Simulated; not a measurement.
# C3H7LiZn: results and run times by method

C3H7LiZn has 12 atoms, and is taken here as neutral and with spin multiplicity 1. A run at the r²SCAN-D4/def2-SVP level (117 basis functions) finished in 2.8 s, on 2 threads of an Intel Xeon at 2.7 GHz. Every run below took under ten seconds.

Neighbour distances include: Li–Zn 2.60 Å, C–C 1.32 to 1.48 Å, Li–C 2.18 to 2.39 Å, C–H 1.08 to 1.10 Å. Single points, computed with an electronic-structure code. Each one ran with 2 threads of an Intel Xeon at 2.7 GHz.
- r²SCAN-D4 (def2-SVP, 117 functions; no search from other starts): 2.8 s; energy −1904.91726 hartree
- HF (STO-3G, 45 functions): 1.7 s; energy −1880.79326 hartree

No cost ratio is given, since the runs differ in settings.

The r²SCAN-D4/def2-SVP run was launched with `dft run input.yaml --threads 2 --pin off --max-ram 4350MiB --events-out events.jsonl --progress --plain --runs-dir runs`.

Each time is the wall time of a single run on a host shared with other jobs, which makes it rough. The times of the program are those of a development build of December 2026. Unless noted, its times include a search for a lower state from other starts. Results belong to these settings; their convergence is not shown here.
